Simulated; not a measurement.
How long does CCSD(T) take for C5H12CdO?

C5H12CdO (SMILES [CH3][Cd][O]C(C)(C)C) has 19 atoms, and is taken here as neutral and with spin multiplicity 1. A run at the CCSD(T)/def2-TZVPP level (410 basis functions) needed 35 s, on one NVIDIA H100 GPU and 2 threads of an AMD EPYC 7R13 (Zen 3). Every run below took under a minute.

Neighbour distances include: Cd–O 1.98 Å, Cd–C 2.09 Å, C–O 1.40 Å, C–C 1.53 Å. Single points, run with an electronic-structure code. Settings: core potential. Each run used one NVIDIA H100 GPU and 2 threads of an AMD EPYC 7R13 (Zen 3).

Method     Basis                       Energy (hartree)  Correlation energy (hartree)  HOMO–LUMO gap (eV)  Dipole (D)  Wall time  Notes
BLYP-D4    def2-TZVPP (410 functions)  −440.71531        –                             4.12                –           8.0 s
revPBE-D4  def2-TZVPP (410 functions)  −440.86636        –                             4.20                –           14 s
B97M-V     def2-TZVPP (410 functions)  −440.83820        –                             4.58                –           15 s
r²SCAN-D4  def2-TZVPP (410 functions)  −440.75938        –                             4.73                1.63        11 s       also forces
HSE06-D4   def2-TZVPP (410 functions)  −440.51626        –                             5.66                –           12 s
LC-ωPBE    def2-TZVPP (410 functions)  −440.71524        –                             11.23               –           7.5 s
PBE0-D4    def2-TZVPP (410 functions)  −440.53440        –                             6.43                –           10 s
PBE-QIDH   def2-TZVPP (410 functions)  −440.44378        –                             –                   –           11 s       6 frozen orbitals
MP2        def2-QZVPP (790 functions)  −440.17821        −2.01430                      –                   –           16 s       6 frozen orbitals
RPA@PBE    def2-TZVPP (410 functions)  −440.88274        −2.82238                      –                   –           13 s       6 frozen orbitals
CCSD(T)    def2-TZVPP (410 functions)  −440.09238        −1.94482                      –                   –           35 s       6 frozen orbitals

No ratio to BLYP-D4/def2-TZVPP is drawn for the higher levels, because of different settings or a GPU on a shared host. A busy host probably lengthened these runs.

The CCSD(T)/def2-TZVPP run was launched with:
    dft run in.yaml --threads 2 --pin off --events-out ev --progress --plain --max-ram 32768MiB --backend cuda --devices 0, --max-vram 18GiB

Each time is the wall time of a single run on a shared host, where other jobs can slow it. Other jobs may have used the GPU too. The program was a development build of December 2026, and later builds may differ in speed. Unless noted, its times include a search for a lower state from other starts. The results hold for the settings shown, and need not be converged.
